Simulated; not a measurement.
Timings for C6H12CuN2O4: PBE, PBE-QIDH and more

C6H12CuN2O4 has 25 atoms, and is taken here with a charge of −1 and with spin multiplicity 3, which need not be its ground state. A run at the PBE-QIDH/def2-TZVP level (489 basis functions) needed 13 s, on one NVIDIA H100 GPU and 2 threads of an AMD EPYC 7R13 (Zen 3), building on an earlier run. Every run below took under a minute.

Neighbour distances include: Cu–O 2.04 Å, Cu–N 2.32 Å, C–O 1.27 Å, C–C 1.41 Å. Single points, computed with an electronic-structure code. Settings: def2-TZVP (489 functions); unrestricted; no search from other starts; density fitting. Each one ran with one NVIDIA H100 GPU and 2 threads of an AMD EPYC 7R13 (Zen 3).

Method    Energy (hartree)  Wall time  Notes
PBE-D4    −2286.14712       5.5 s      started from an earlier run
PBE0-D4   −2286.13367       9.0 s
PBE-QIDH  −2285.69359       13 s       21 frozen orbitals; started from an earlier run

No ratio to PBE-D4 is drawn for PBE0-D4 or PBE-QIDH, because of different settings or a start from an earlier run. The highest filled level lies above zero in at least one run, where the extra charge is then held only by the finite basis.

The PBE-QIDH run was launched with:
    dft run in.yaml --threads 2 --pin off --events-out ev --progress --plain --max-ram 22528MiB --backend cuda --devices 0, --max-vram 18GiB

Times are wall-clock times, each measured once on a shared host, where other jobs can slow it. Other jobs may have used the GPU too. The program was a development build of December 2026, and later builds may differ in speed. Results belong to these settings; their convergence is not shown here.
